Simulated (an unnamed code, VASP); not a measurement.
# How long does r²SCAN take for VP?

The system is a crystal of composition VP. A relaxation of cell and atoms at the r²SCAN level (2 atoms, 8×8×8 k mesh) finished in 61 s in the unnamed code, on 1 thread of an Intel Xeon at 2.5 GHz (Skylake/Cascade Lake).

Starting cell: 2 atoms, space group Fm-3m, edges of 3.270 Å, angles of 60°, 12.36 Å³ per atom. Relaxation of cell and atoms, computed with the unnamed code. Further output: populations. Settings: plane waves to 500 eV with PAW; an 8×8×8 k mesh; spin-polarised. r²SCAN took 61 s on 1 thread of an Intel Xeon at 2.5 GHz (Skylake/Cascade Lake). Result: relaxed volume 13.79 Å³/atom, no gap.

Another cell: 2 atoms, space group Fm-3m, edges of 3.519 Å, angles of 60°, 15.41 Å³ per atom. Single point, run with VASP 6.6.1. Settings: plane waves to 520 eV with PAW (P, V_sv); a 12×12×12 k mesh; no spin polarisation; PBE. Result: no gap, pressure −12.5 GPa.

A busy host probably lengthened the run of PBE.

The r²SCAN run was launched with `dft run input.yaml --threads 1 --pin off --max-ram 2560MiB --backend cpu --events-out ev --progress --plain --runs-dir out`.

Times are wall-clock times, each measured once on a shared host, where other jobs can slow it. The unnamed code was a development build of December 2026, and later builds may differ in speed. With spin, its times can include a search for a lower state. Some runs may not have reached the lowest state. The results hold for the settings shown, and need not be converged.
